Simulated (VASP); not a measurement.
# The cost of calculations on Zn18S17

The system is a supercell of composition Zn18S17 with a charge of +2 per cell. A run at the r²SCAN level (35 atoms, 3×3×1 k mesh) took 24 min in VASP, with 4 MPI ranks on an AMD EPYC 7R43 (Zen 3).

Cell: 35 atoms, edges of 6.603, 6.603 and 18.690 Å, angles of 90°, 90° and 120°, 20.16 Å³ per atom. Single points with forces and stress, run with VASP 6.6.1. Settings: plane waves to 520 eV with PAW (S, Zn); a 3×3×1 k mesh; no spin polarisation.
- PBE: 23 min with 1 MPI rank on an Intel Xeon Platinum 8375C (Ice Lake); largest force 0.013 eV/Å
- r²SCAN (also field gradients): 24 min with 4 MPI ranks on an AMD EPYC 7R43 (Zen 3); largest force 0.129 eV/Å

No cost ratio is given, since the runs differ in hardware and settings. The time of r²SCAN includes a first step with PBE, which took 4.6 min. A busy host probably lengthened the run of PBE.

Each step of the r²SCAN run was launched with `mpirun -np 4 vasp_std > vasp.out`.

Times are wall-clock times, each measured once on a host shared with other jobs, which makes it rough. The results hold for the settings shown, and need not be converged.
